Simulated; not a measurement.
# C6H9ClO: results and run times by method

C6H9ClO (SMILES C=CC1CC(Cl)CO1) has 17 atoms, and is taken here as neutral and with spin multiplicity 1. A run at the CCSD(T)/def2-SVP level (161 basis functions) took 32 s, on 2 threads of an Intel Xeon 6975P-C (Granite Rapids).

Neighbour distances: C–Cl 1.80 Å, C–O 1.42 to 1.43 Å, C–C 1.33 to 1.54 Å, C–H 1.09 to 1.11 Å. Single points, computed with an electronic-structure code. Each run used 2 threads of an Intel Xeon 6975P-C (Granite Rapids).

| Method | Basis | Energy (hartree) | Correlation energy (hartree) | Wall time | Notes |
| --- | --- | --- | --- | --- | --- |
| MP2 | def2-TZVPP (385 functions) | −768.32059 | −1.41592 | 17 s | 12 frozen orbitals |
| CCSD(T) | def2-SVP (161 functions) | −767.64799 | −1.24742 | 32 s | 12 frozen orbitals |

No ratio is drawn from the two times, since the runs differ in settings.

Another geometry was used too. Neighbour distances: C–Cl 1.77 Å, C–O 1.40 to 1.43 Å, C–C 1.32 to 1.55 Å, C–H 1.08 to 1.10 Å. Single point, computed with an electronic-structure code. Settings: def2-SVP (161 functions); no search from other starts. r²SCAN-D4 took 2.2 s on 2 threads of an Intel Xeon 6975P-C (Granite Rapids). Result: energy −768.85996 hartree, HOMO–LUMO gap 5.59 eV.

The CCSD(T)/def2-SVP run was launched with `dft run input.yaml --threads 2 --pin off --max-ram 5220MiB --events-out events.jsonl --progress --plain --runs-dir runs`.

Times are wall-clock times, each measured once on a host shared with other jobs, which makes it rough. The times of the program are those of a development build of December 2026. Unless noted, its times include a search for a lower state from other starts. Results belong to these settings; their convergence is not shown here.
